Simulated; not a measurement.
B17N17Br: results and run times by method

The system is a supercell of composition B17N17Br. A run at the HSE06 level (35 atoms, 1×1×1 shifted k mesh) needed 13 s, on 8 threads of an AMD EPYC 9R45 (Zen 5), building on an earlier run. Every run below took under a minute.

Cell: 35 atoms, edges of 7.465, 7.465 and 6.495 Å, angles of 90°, 90° and 120°, 8.96 Å³ per atom. Single points with forces, computed with an electronic-structure code. Settings: a 1×1×1 shifted k mesh; spin-polarised; total moment held. Each one ran with 8 threads of an AMD EPYC 9R45 (Zen 5).

Method  Basis                         Gap (eV)  Largest force (eV/Å)  Net moment (μB)  Wall time  Notes
LDA     PAW (an earlier set), 420 eV  0.51      0.269                 1.00             1.4 s
PBE     PAW (an earlier set), 550 eV  0.66      0.032                 1.00             1.9 s
r²SCAN  PAW (an earlier set), 500 eV  1.09      0.276                 1.00             3.2 s
HSE06   PAW (an earlier set), 420 eV  2.00      0.356                 1.00             13 s       started from an earlier run; also populations, field gradients and analysis of states

No ratio to PBE is drawn for r²SCAN or HSE06, since the runs differ in settings. The gap is 1.49 eV wider with HSE06 than with LDA. At one k point in this cell, the results of HSE06 may be off.

The HSE06 run was launched with:
    dft run input.yaml --threads 8 --pin off --max-ram 18841MiB --backend cpu --events-out ev --progress --plain --runs-dir out

Times are wall-clock times, each measured once on a shared host, where other jobs can slow it. The times of the program are those of a development build of December 2026. With spin, its times can include a search for a lower state. Gaps lie between the cell's highest filled and lowest empty level on the k mesh. The 1×1×1 mesh is coarse, and a denser one would cost more. Results belong to these settings; their convergence is not shown here.
